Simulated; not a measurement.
How long does PBE0 take for C4H8SSe?

C4H8SSe (SMILES C1CSC[Se]C1) has 14 atoms, and is taken here as neutral and with spin multiplicity 3, which need not be its ground state. A run at the PBE0/def2-SVPD level (212 basis functions) finished in 20 s, on 4 threads of an Arm Neoverse V1. Every run below took under a minute.

Neighbour distances: C–Se 1.97 to 2.00 Å, C–S 1.82 to 1.83 Å, C–C 1.53 to 1.54 Å, C–H 1.10 Å. Single point, computed with an electronic-structure code. Settings: def2-SVPD (212 functions); unrestricted. PBE0 took 20 s on 4 threads of an Arm Neoverse V1. Result: energy −2955.71031 hartree.

Another geometry was used too. Neighbour distances: C–Se 1.97 to 2.00 Å, C–S 1.80 to 1.82 Å, C–C 1.52 to 1.53 Å, C–H 1.09 Å. Single point, computed with an electronic-structure code. Settings: def2-SVP (146 functions); unrestricted; no search from other starts. r²SCAN-D4 took 6.0 s on 4 threads of an Arm Neoverse V1. Result: energy −2956.17327 hartree.

The PBE0/def2-SVPD run was launched with:
    dft run input.yaml --threads 4 --pin off --max-ram 7830MiB --events-out events.jsonl --progress --plain --runs-dir runs

Times are wall-clock times, each measured once on a host shared with other jobs, which makes it rough. The program was a development build of December 2026, and later builds may differ in speed. Unless noted, its times include a search for a lower state from other starts. Results belong to these settings; their convergence is not shown here.
